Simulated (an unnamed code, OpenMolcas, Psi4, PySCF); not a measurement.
# The cost of calculations on BHOF2

BHOF2 (SMILES OB(F)F) has 5 atoms, and is taken here as neutral and with spin multiplicity 3, which need not be its ground state. A run at the CCSD(T)/def2-SVPD level (97 basis functions) finished in 2.3 min in the unnamed code, on 1 thread of an Arm Neoverse V2. Every run below took under five minutes.

Neighbour distances: B–F 1.32 to 1.33 Å, B–O 1.35 Å, O–H 0.96 Å. Single points, run with the unnamed code. Settings: def2-SVPD (97 functions); unrestricted. Each one ran with 1 thread of an Arm Neoverse V2.

| Method | Energy (hartree) | Correlation energy (hartree) | Wall time | Notes |
| --- | --- | --- | --- | --- |
| BLYP | −299.98105 | – | 28 s |  |
| PBE | −299.70818 | – | 66 s |  |
| r²SCAN | −299.86758 | – | 59 s |  |
| HF | −298.67208 | – | 5.7 s |  |
| B3LYP | −300.00997 | – | 20 s |  |
| HSE06 | −299.68815 | – | 25 s |  |
| PBE0 | −299.70036 | – | 21 s |  |
| B2PLYP | −299.77195 | – | 20 s | 4 frozen orbitals |
| MP2 | −299.28854 | −0.61645 | 5.1 s | 4 frozen orbitals |
| RPA@PBE | −299.58470 | −1.00429 | 1.7 min | 4 frozen orbitals |
| CCSD(T) | −299.32483 | −0.65274 | 2.3 min | 4 frozen orbitals |

No ratio to PBE is drawn for the higher levels, because of different settings or searches for a lower state. MP2 gives 94 % of the correlation energy of CCSD(T).

The geometry is the same as above. Single points, computed with Psi4 1.11. Settings: def2-SVPD (97 functions); unrestricted.

| Method | Energy (hartree) | Correlation energy (hartree) | Dipole (D) | Notes |
| --- | --- | --- | --- | --- |
| revPBE | −299.91040 | – | 1.48 | also forces |
| M06-L | −299.94448 | – | 2.91 | also forces |
| HF | −298.67208 | – | 2.85 |  |
| B3LYP | −300.00997 | – | 1.49 | also forces |
| DSD-PBEP86 | −299.45616 | – | – | 4 frozen orbitals; density fitting for correlation |
| MP2 | −299.28854 | −0.61645 | – | 4 frozen orbitals |
| MP3 | −299.29683 | −0.62475 | – | 4 frozen orbitals |
| CCSD | −299.30923 | −0.63715 | – | 4 frozen orbitals |

MP2 gives 97 % of the correlation energy of CCSD.

The geometry is the same as above. Single points, computed with PySCF 2.14.0. Settings: def2-SVPD (97 functions); unrestricted. Each run used 1 thread of an Arm Neoverse V1.

| Method | Energy (hartree) | Dipole (D) | Notes |
| --- | --- | --- | --- |
| revPBE | −299.91040 | 1.48 |  |
| r²SCAN | −299.86758 | 1.91 |  |
| B3LYP | −300.00997 | 1.49 |  |
| B2PLYP | −299.77195 | – | 4 frozen orbitals |

The geometry is the same as above. Single points, computed with OpenMolcas 26.06. Settings: def2-SVPD (97 functions); unrestricted. Each one ran with 1 thread of an Arm Neoverse V2.

| Method | Energy (hartree) | Dipole (D) |
| --- | --- | --- |
| SVWN5 | −297.94169 | 3.13 |
| r²SCAN | −299.86758 | 1.91 |
| HF | −298.67208 | 2.85 |
| B3LYP | −300.00997 | 1.49 |

The CCSD(T) run was launched with `dft run molecule.yaml --threads 1 --pin off --max-ram 3480MiB --events-out events.jsonl --progress --plain --runs-dir runs`.

Each time is the wall time of a single run on a shared host, where other jobs can slow it. The times of the unnamed code are those of a development build of December 2026. Unless noted, its times include a search for a lower state from other starts. The results hold for the settings shown, and need not be converged.
